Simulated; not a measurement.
# Na2ZnS2: results and run times by method

The system is a crystal of composition Na2ZnS2. A relaxation of cell and atoms at the r²SCAN+rVV10 level (5 atoms, 6×6×4 k mesh) took 82 s, on 2 threads of an AMD EPYC (Zen 3).

Starting cell: 5 atoms, space group P-3m1, edges of 4.071, 4.071 and 6.665 Å, angles of 90°, 90° and 120°, 19.13 Å³ per atom. Relaxation of cell and atoms, computed with an electronic-structure code. Settings: plane waves to 500 eV with PAW; a 6×6×4 k mesh; no spin polarisation. r²SCAN+rVV10 took 82 s on 2 threads of an AMD EPYC (Zen 3). Result: relaxed volume 19.16 Å³/atom, gap 2.07 eV.

Starting cell: 5 atoms, space group P-3m1, edges of 4.156, 4.156 and 6.701 Å, angles of 90°, 90° and 120°, 20.05 Å³ per atom. Relaxation of cell and atoms, run with an electronic-structure code. Settings: plane waves to 420 eV with PAW; a 6×6×4 k mesh; no spin polarisation. PBE took 16 s on 1 thread of an Arm Neoverse V1. Result: relaxed volume 20.06 Å³/atom, gap 1.33 eV.

The r²SCAN+rVV10 run was launched with `dft run input.yaml --threads 2 --pin off --max-ram 2211MiB --backend cpu --events-out ev --progress --plain --runs-dir out`.

Times are wall-clock times, each measured once on a shared host, where other jobs can slow it. The program was a development build of December 2026, and later builds may differ in speed. Gaps are read on the k mesh, which can miss the band edges. Results belong to these settings; their convergence is not shown here.
